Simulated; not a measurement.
# Timings for AlSi2H5F2: HF and r²SCAN

AlSi2H5F2 (SMILES [F][AlH-]([F])[SiH+][SiH3]) has 10 atoms, and is taken here as neutral and with spin multiplicity 1. A run at the r²SCAN-D4/def2-SVP level (107 basis functions) finished in 1.7 s, on 1 thread of an AMD EPYC 9R45 (Zen 5). Every run below took under ten seconds.

Neighbour distances include: Si–Si 2.35 Å, Al–Si 2.48 Å, Al–F 1.65 to 1.66 Å, Si–H 1.47 to 1.49 Å. Single points, computed with an electronic-structure code. Each run used 1 thread of an AMD EPYC 9R45 (Zen 5).

| Method | Basis | Energy (hartree) | HOMO–LUMO gap (eV) | Wall time | Notes |
| --- | --- | --- | --- | --- | --- |
| r²SCAN-D4 | def2-SVP (107 functions) | −1023.59493 | 1.92 | 1.7 s | no search from other starts |
| HF | STO-3G (42 functions) | −1009.21641 | – | 0.16 s |  |

No ratio is drawn from the two times, since the runs differ in settings.

The r²SCAN-D4/def2-SVP run was launched with `dft run input.yaml --threads 1 --pin off --max-ram 2610MiB --events-out events.jsonl --progress --plain --runs-dir runs`.

Times are wall-clock times, each measured once on a host shared with other jobs, which makes it rough. The program was a development build of December 2026, and later builds may differ in speed. Unless noted, its times include a search for a lower state from other starts. The results hold for the settings shown, and need not be converged.
